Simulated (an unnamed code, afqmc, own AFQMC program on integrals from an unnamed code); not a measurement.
# How long does CCSDT(Q) take for GaAlSiH?

GaAlSiH has 4 atoms, and is taken here as neutral and with spin multiplicity 4, which need not be its ground state. A run at the CCSDT(Q)/cc-pVDZ level (68 basis functions) took 90 s in the unnamed code, on 1 thread of an Arm Neoverse V1.

Neighbour distances: Ga–Al 2.64 Å, Al–Si 2.39 Å, Al–H 1.81 Å. Single points, run with the unnamed code. Each one ran with 1 thread of an Arm Neoverse V1.

| Method | Basis | Energy (hartree) | Correlation energy (hartree) | Wall time | Notes |
| --- | --- | --- | --- | --- | --- |
| PBE | cc-pVDZ (68 functions) | −2456.66395 | – | 15 s | unrestricted |
| r²SCAN | cc-pVDZ (68 functions) | −2457.16237 | – | 29 s | unrestricted |
| HF | cc-pVDZ (68 functions) | −2454.55218 | – | 12 s | unrestricted |
| B3LYP | cc-pVDZ (68 functions) | −2457.32131 | – | 11 s | unrestricted |
| HSE06 | cc-pVDZ (68 functions) | −2456.73315 | – | 13 s | unrestricted |
| ωB97M-V | cc-pVDZ (68 functions) | −2457.08263 | – | 29 s | unrestricted |
| B2PLYP | cc-pVDZ (68 functions) | −2456.56365 | – | 6.5 s | 24 frozen orbitals; unrestricted |
| RPA@PBE | cc-pVDZ (68 functions) | −2454.87030 | −0.35916 | 24 s | 24 frozen orbitals; unrestricted |
| SC-NEVPT2(7,8) | STO-3G (37 functions) | −2426.11011 | – | 31 s | frozen core; restricted open-shell |
| CCSD(T) | def2-TZVPP (146 functions) | −2454.84536 | −0.25288 | 2.1 min | 24 frozen orbitals; unrestricted |
| CCSDT(Q) | cc-pVDZ (68 functions) | −2454.77380 | −0.22161 | 90 s | 24 frozen orbitals; unrestricted |

No ratio to PBE/cc-pVDZ is drawn for the higher levels, because of different settings or searches for a lower state. The T1 diagnostic reaches 0.050, so coupled cluster is less dependable here than usual.

The geometry is the same as above. Single point, computed with afqmc (an in-house AFQMC program). Settings: cc-pVDZ (68 functions); unrestricted; 11 correlated electrons; integrals made beforehand. AFQMC/HF (phaseless, with the HF trial state; statistical error 1.90 millihartree) result: energy −2454.76832 hartree.

Another geometry was used too. Neighbour distances: Ga–Al 2.64 Å, Al–Si 2.40 Å, Ga–H 1.85 Å, Al–H 1.76 Å. The geometry need not be a minimum. Single points, run with the unnamed code. Hardware for each run: 1 thread of an Arm Neoverse V1.

| Method | Basis | Energy (hartree) | Correlation energy (hartree) | Wall time | Notes |
| --- | --- | --- | --- | --- | --- |
| PBE | cc-pVDZ (68 functions) | −2456.66280 | – | 6.5 s | unrestricted |
| MP2 | 6-31G* (75 functions) | −2454.41690 | −0.15785 | 12 s | 24 frozen orbitals; restricted open-shell |

No cost ratio is given, since the runs differ in settings.

The CCSDT(Q)/cc-pVDZ run was launched with `dft run in.yaml --threads 1 --pin off --events-out ev --progress --plain --max-ram 2393MiB`.

Each time is the wall time of a single run on a shared host, where other jobs can slow it. The unnamed code was a development build of December 2026, and later builds may differ in speed. Unless noted, its times include a search for a lower state from other starts. The results hold for the settings shown, and need not be converged.
